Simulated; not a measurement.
# The cost of calculations on C8H10

C8H10 (SMILES C=CC=C(C=C)C=C) has 18 atoms, and is taken here as neutral and with spin multiplicity 1. A run at the CCSD(T)/def2-SVP level (162 basis functions) finished in 1.7 min, on 2 threads of an Arm Neoverse V2.

Neighbour distances: C–C 1.34 to 1.47 Å, C–H 1.09 to 1.10 Å. Single points, computed with an electronic-structure code. Each run used 2 threads of an Arm Neoverse V2.
- MP2 (def2-TZVPP, 388 functions; 8 frozen orbitals): 23 s; energy −310.08542 hartree, correlation energy −1.28815 hartree
- CCSD(T) (def2-SVP, 162 functions; 8 frozen orbitals): 1.7 min; energy −309.64472 hartree, correlation energy −1.18578 hartree

No cost ratio is given, since the runs differ in settings.

Another geometry was used too. Neighbour distances: C–C 1.33 to 1.47 Å, C–H 1.08 Å. Single point, run with an electronic-structure code. Settings: def2-SVP (162 functions); no search from other starts. r²SCAN-D4 took 4.2 s on 2 threads of an Arm Neoverse V2. Result: energy −310.36486 hartree, HOMO–LUMO gap 3.10 eV.

The CCSD(T)/def2-SVP run was launched with `dft run input.yaml --threads 2 --pin off --max-ram 5220MiB --events-out events.jsonl --progress --plain --runs-dir runs`.

Times are wall-clock times, each measured once on a host shared with other jobs, which makes it rough. The times of the program are those of a development build of December 2026. Unless noted, its times include a search for a lower state from other starts. The results hold for the settings shown, and need not be converged.
